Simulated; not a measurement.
# What PBEsol and HSE06 cost for Ca31O33

The system is a supercell of composition Ca31O33 with a charge of +1 per cell. A run at the HSE06 level (64 atoms, 1×1×1 shifted k mesh) finished in 33 s, on one NVIDIA GB200 GPU and 8 threads of an Arm Neoverse V2. Every run below took under a minute.

Cell: 64 atoms, edges of 9.535 Å, angles of 90°, 13.55 Å³ per atom. Single point with forces, populations and analysis of states, run with an electronic-structure code. Settings: plane waves to 420 eV with PAW; a 1×1×1 shifted k mesh; spin-polarised; symmetry off. HSE06 took 33 s on one NVIDIA GB200 GPU and 8 threads of an Arm Neoverse V2. Result: gap 0.61 eV, largest force 1.235 eV/Å, net moment 3.00 μB.

At one k point in this cell, the results of HSE06 may be off. The forces show that the atoms are well away from equilibrium.

Starting cell: 64 atoms, edges of 9.535 Å, angles of 90°, 13.55 Å³ per atom. Its atoms' positions may differ from those above. Relaxation of the atoms, run with an electronic-structure code. Further output: populations. Settings: plane waves to 420 eV with PAW; a 1×1×1 shifted k mesh; spin-polarised; symmetry off. PBEsol took 9.4 s on one NVIDIA GB200 GPU and 8 threads of an Arm Neoverse V2. Result: gap 0.03 eV, net moment 3.00 μB.

The HSE06 run was launched with `dft run in.yaml --threads 8 --pin off --max-ram 118750MiB --runs-dir r --events-out ev --progress --plain --backend cuda --devices 0, --max-vram 170GiB`.

Times are wall-clock times, each measured once on a host shared with other jobs, which makes it rough. Other jobs may have used the GPU too. The program was a development build of December 2026, and later builds may differ in speed. With spin, its times can include a search for a lower state. Gaps lie between the cell's highest filled and lowest empty level on the k mesh. Some runs may not have reached the lowest state. Results belong to these settings; their convergence is not shown here.
